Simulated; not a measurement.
# How long does CCSD(T) take for SnSi2NH3?

SnSi2NH3 has 7 atoms, and is taken here as neutral and with spin multiplicity 1. A run at the CCSD(T)/def2-SVP level (91 basis functions) took 7.5 s, on 1 thread of an Intel Xeon 6975P-C (Granite Rapids). Every run below took under ten seconds.

Neighbour distances include: Sn–Si 2.63 Å, Si–Si 2.49 Å, Si–N 1.81 Å, Si–H 1.52 Å. Single points, run with an electronic-structure code. Settings: core potential. Hardware for each run: 1 thread of an Intel Xeon 6975P-C (Granite Rapids).

| Method | Basis | Energy (hartree) | Correlation energy (hartree) | HOMO–LUMO gap (eV) | Dipole (D) | Wall time | Notes |
| --- | --- | --- | --- | --- | --- | --- | --- |
| PBE0 | def2-TZVPD (206 functions) | −849.57886 | – | 2.89 | 1.04 | 8.4 s | also forces |
| MP2 | def2-TZVPP (207 functions) | −848.18003 | −0.76088 | – | – | 6.9 s | 15 frozen orbitals |
| CCSD(T) | def2-SVP (91 functions) | −847.65424 | −0.51962 | – | – | 7.5 s | 15 frozen orbitals |

No ratio to PBE0/def2-TZVPD is drawn for MP2/def2-TZVPP or CCSD(T)/def2-SVP, since the runs differ in settings.

The CCSD(T)/def2-SVP run was launched with `dft run input.yaml --threads 1 --pin off --max-ram 2610MiB --events-out events.jsonl --progress --plain --runs-dir runs`.

Times are wall-clock times, each measured once on a shared host, where other jobs can slow it. The times of the program are those of a development build of December 2026. Unless noted, its times include a search for a lower state from other starts. The results hold for the settings shown, and need not be converged.
